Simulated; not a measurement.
# How long does HSE06 take for Si47C47Te?

The system is a supercell of composition Si47C47Te with a charge of −2 per cell. A run at the HSE06 level (95 atoms, 1×1×1 shifted k mesh) needed 87 s, on 8 threads of an Intel Xeon 6975P-C (Granite Rapids), building on an earlier run.

Cell: 95 atoms, edges of 10.718, 10.718 and 10.129 Å, angles of 90°, 90° and 120°, 10.61 Å³ per atom. Single points with forces, computed with an electronic-structure code. Settings: no spin polarisation. Each one ran with 8 threads of an Intel Xeon 6975P-C (Granite Rapids).
- PBE (plane waves to 420 eV with PAW (an earlier set); 2×2×2 shifted mesh; started from an earlier run; also populations and analysis of states): 17 s; gap 0.99 eV, largest force 0.105 eV/Å
- r²SCAN (plane waves to 500 eV with PAW (an earlier set); 1×1×1 shifted mesh): 8.0 s; gap 1.53 eV, largest force 0.369 eV/Å
- HSE06 (plane waves to 420 eV with PAW (an earlier set); 1×1×1 shifted mesh; started from an earlier run; also populations and analysis of states): 87 s; largest force 0.337 eV/Å

No ratio to PBE is drawn for r²SCAN or HSE06, since the runs differ in settings. At one k point in this cell, the results of HSE06 may be off.

The HSE06 run was launched with `dft run input.yaml --threads 8 --pin off --max-ram 18841MiB --backend cpu --events-out ev --progress --plain --runs-dir out`.

Times are wall-clock times, each measured once on a shared host, where other jobs can slow it. The program was a development build of December 2026, and later builds may differ in speed. Gaps lie between the cell's highest filled and lowest empty level on the k mesh. Results belong to these settings; their convergence is not shown here.
